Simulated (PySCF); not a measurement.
# C7H7NO3: results and run times by method

C7H7NO3 (SMILES ON=Cc1cccc(O)c1O) has 18 atoms, and is taken here as neutral and with spin multiplicity 1. An NMR calculation at the B3LYP/pcSseg-1 level (222 basis functions) took 64 s in PySCF, on 1 thread of an Intel Xeon at 2.3 GHz. Every run below took under five minutes.

Neighbour distances include: N–O 1.39 Å, C–O 1.36 Å, C–N 1.27 Å, C–C 1.38 to 1.45 Å. NMR calculations, run with PySCF 2.14.0 (with in-house routines). Settings: pcSseg-1 (222 functions); density fitting. Each one ran with 1 thread of an Intel Xeon at 2.3 GHz.
- PBE: 1.8 min; mean C shielding 49.1 ppm, mean H shielding 24.26 ppm, HOMO–LUMO gap 2.97 eV
- B3LYP: 64 s; mean C shielding 44.4 ppm, mean H shielding 24.40 ppm, HOMO–LUMO gap 4.46 eV
- PBE0: 61 s; mean C shielding 50.4 ppm, mean H shielding 24.19 ppm, HOMO–LUMO gap 4.85 eV

No ratio to PBE is drawn for B3LYP or PBE0, because of possibly different loads on the hosts. A busy host probably lengthened the run of PBE.

Each time is the wall time of a single run on a shared host, where other jobs can slow it. The results hold for the settings shown, and need not be converged.
